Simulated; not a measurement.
# In2H6O2 at 11 levels of theory: results, times and hardware

In2H6O2 has 10 atoms, and is taken here as neutral and with spin multiplicity 1. A run at the CCSD(T)/def2-TZVPP level (246 basis functions) needed 8.7 min, on 4 threads of an Intel Xeon at 2.5 GHz. Every run below took under ten minutes.

Neighbour distances: In–In 3.34 Å, In–O 2.16 Å, In–H 1.71 Å, O–H 0.96 Å. Single points, computed with an electronic-structure code. Settings: core potential. Hardware for each run: 4 threads of an Intel Xeon at 2.5 GHz.

| Method | Basis | Energy (hartree) | Correlation energy (hartree) | HOMO–LUMO gap (eV) | Wall time | Notes |
| --- | --- | --- | --- | --- | --- | --- |
| LDA | def2-TZVPP (246 functions) | −532.69394 | – | 4.75 | 8.6 s |  |
| revPBE-D4 | def2-TZVPP (246 functions) | −534.51018 | – | 4.93 | 14 s |  |
| B97M-V | def2-TZVPP (246 functions) | −534.42068 | – | 5.39 | 26 s |  |
| r²SCAN-D4 | def2-TZVPP (246 functions) | −534.52289 | – | 5.62 | 20 s | also forces |
| HSE06-D4 | def2-TZVPP (246 functions) | −534.27635 | – | 6.18 | 20 s |  |
| PBE0-D4 | def2-TZVPP (246 functions) | −534.28743 | – | 6.93 | 16 s |  |
| r²SCANh-D4 | def2-TZVPP (246 functions) | −534.48511 | – | 6.35 | 22 s |  |
| B2PLYP | def2-TZVPP (246 functions) | −533.92051 | – | – | 34 s | 10 frozen orbitals |
| MP2 | def2-QZVPP (458 functions) | −533.29038 | −1.51577 | – | 97 s | 10 frozen orbitals |
| RPA@PBE | def2-TZVPP (246 functions) | −533.33635 | −1.65061 | – | 31 s | 10 frozen orbitals |
| CCSD(T) | def2-TZVPP (246 functions) | −532.90572 | −1.14187 | – | 8.7 min | 10 frozen orbitals |

With matching settings and hardware, CCSD(T)/def2-TZVPP took about 20 times as long as B97M-V/def2-TZVPP. No ratio to B97M-V/def2-TZVPP is drawn for the other higher levels, because of different settings or possibly different loads on the hosts.

The CCSD(T)/def2-TZVPP run was launched with `dft run in.yaml --threads 4 --pin off --events-out ev --progress --plain --max-ram 10444MiB`.

Each time is the wall time of a single run on a host shared with other jobs, which makes it rough. The program was a development build of December 2026, and later builds may differ in speed. Unless noted, its times include a search for a lower state from other starts. Results belong to these settings; their convergence is not shown here.
